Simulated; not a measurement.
# What r²SCAN and CCSD(T) cost for CH2AlCuN

CH2AlCuN (SMILES C=[N][Al+][Cu]) has 6 atoms, and is taken here with a charge of +1 and with spin multiplicity 1. A run at the CCSD(T)/def2-TZVP level (156 basis functions) took 16 s, on 2 threads of an Intel Xeon 6975P-C (Granite Rapids). Every run below took under a minute.

Neighbour distances: Cu–Al 2.28 Å, Al–N 1.72 Å, C–N 1.26 Å, C–H 1.11 Å. Single points, computed with an electronic-structure code. Each run used 2 threads of an Intel Xeon 6975P-C (Granite Rapids).

| Method | Basis | Energy (hartree) | Correlation energy (hartree) | HOMO–LUMO gap (eV) | Wall time | Notes |
| --- | --- | --- | --- | --- | --- | --- |
| PBE0 | def2-TZVPD (183 functions) | −1976.34602 | – | 4.47 | 2.8 s | also forces |
| CCSD(T) | def2-TZVP (156 functions) | −1975.19929 | −1.02416 | – | 16 s | 12 frozen orbitals |

No cost ratio is given, since the runs differ in settings.

Another geometry was used too. Neighbour distances: Cu–Al 2.34 Å, Al–N 1.74 Å, C–N 1.27 Å, C–H 1.09 Å. Single point, computed with an electronic-structure code. Settings: def2-SVP (87 functions); no search from other starts. r²SCAN-D4 took 1.1 s on 2 threads of an Intel Xeon 6975P-C (Granite Rapids). Result: energy −1976.28160 hartree, HOMO–LUMO gap 2.87 eV.

The CCSD(T)/def2-TZVP run was launched with `dft run input.yaml --threads 2 --pin off --max-ram 4350MiB --events-out events.jsonl --progress --plain --runs-dir runs`.

Times are wall-clock times, each measured once on a host shared with other jobs, which makes it rough. The times of the program are those of a development build of December 2026. Unless noted, its times include a search for a lower state from other starts. The results hold for the settings shown, and need not be converged.
